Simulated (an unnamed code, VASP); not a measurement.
# Timings for WTeS: PBE, HSE06 and more

The system is a slab of composition WTeS. A run at the HSE06 level (3 atoms, 6×6×1 k mesh) took 64 s in the unnamed code, on 4 threads of an Arm Neoverse V2.

Cell: 3 atoms, edges of 3.345, 3.345 and 30.748 Å, angles of 90°, 90° and 120°. Single points with forces and stress, computed with the unnamed code. Settings: no spin polarisation.

| Method | Basis | k mesh | Gap (eV) | Largest force (eV/Å) | Wall time | Hardware | Notes |
| --- | --- | --- | --- | --- | --- | --- | --- |
| PBE | PAW, 420 eV | 12×12×1 | 0.21 | 0.341 | 8.7 s | 2 threads, Arm Neoverse V2 | also bands on a path |
| r²SCAN | PAW, 500 eV | 6×6×1 | 0.34 | 0.055 | 4.8 s | 4 threads, Arm Neoverse V2 |  |
| HSE06 | PAW, 420 eV | 6×6×1 | 0.41 | 0.130 | 64 s | 4 threads, Arm Neoverse V2 |  |
| HSE06 | PAW, 420 eV | 6×6×1 | 0.41 | 0.130 | 1.7 min | 1 × NVIDIA H100 + 2 threads, AMD EPYC 7R13 (Zen 3) | also bands on a path and fields on a grid |

No ratio to PBE is drawn for r²SCAN, HSE06 (CPU) or HSE06 (GPU), since the runs differ in hardware and settings.

The cell is the same as above. Single points with forces and stress, computed with VASP 6.6.1. Settings: a 6×6×1 k mesh; no spin polarisation.

| Method | Basis | Gap (eV) | Largest force (eV/Å) | Hardware | Notes |
| --- | --- | --- | --- | --- | --- |
| PBE | PAW (S, Te, W_sv), 400 eV | 0.33 | 0.404 | 1 MPI rank, Intel Xeon Platinum 8481C (Sapphire Rapids) |  |
| r²SCAN | PAW (S, Te, W_sv), 440 eV | 0.33 | 0.080 | 1 MPI rank, Intel Xeon Platinum 8481C (Sapphire Rapids) | also fields on a grid |
| PBE0 | PAW (S, Te, W_sv), 400 eV | 0.96 | 0.186 | 1 MPI rank, AMD EPYC (Zen 5) |  |

The gap is 0.63 eV wider with PBE0 than with PBE.

The HSE06 (CPU) run was launched with `dft run input.yaml --threads 4 --pin off --max-ram 4608MiB --backend cpu --events-out ev --progress --plain --runs-dir out`.

Each time is the wall time of a single run on a host shared with other jobs, which makes it rough. Other jobs may have used the GPU too. The unnamed code was a development build of December 2026, and later builds may differ in speed. Gaps lie between the cell's highest filled and lowest empty level on the k mesh. Results belong to these settings; their convergence is not shown here.
